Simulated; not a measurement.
# Timings for C7H8OSi: r²SCAN and PBE0

C7H8OSi (SMILES C1=CC2C=CO[SiH]2C=C1) has 17 atoms, and is taken here as neutral and with spin multiplicity 3, which need not be its ground state. A run at the PBE0/def2-SVPD level (251 basis functions) finished in 45 s, on 2 threads of an Intel Xeon Platinum 8259CL (Cascade Lake).

Neighbour distances include: Si–O 1.72 Å, Si–C 1.85 to 1.91 Å, C–O 1.37 Å, C–C 1.34 to 1.53 Å. Single point, run with an electronic-structure code. Settings: def2-SVPD (251 functions); unrestricted. PBE0 took 45 s on 2 threads of an Intel Xeon Platinum 8259CL (Cascade Lake). Result: energy −635.30997 hartree.

Another geometry was used too. Neighbour distances include: Si–O 1.66 Å, Si–C 1.87 to 1.91 Å, C–O 1.37 Å, C–C 1.32 to 1.51 Å. Single point, computed with an electronic-structure code. Settings: def2-SVP (170 functions); unrestricted; no search from other starts. r²SCAN-D4 took 15 s on 2 threads of an Intel Xeon Platinum 8259CL (Cascade Lake). Result: energy −635.59087 hartree.

The PBE0/def2-SVPD run was launched with `dft run input.yaml --threads 2 --pin off --max-ram 5220MiB --events-out events.jsonl --progress --plain --runs-dir runs`.

Each time is the wall time of a single run on a host shared with other jobs, which makes it rough. The program was a development build of December 2026, and later builds may differ in speed. Unless noted, its times include a search for a lower state from other starts. Results belong to these settings; their convergence is not shown here.
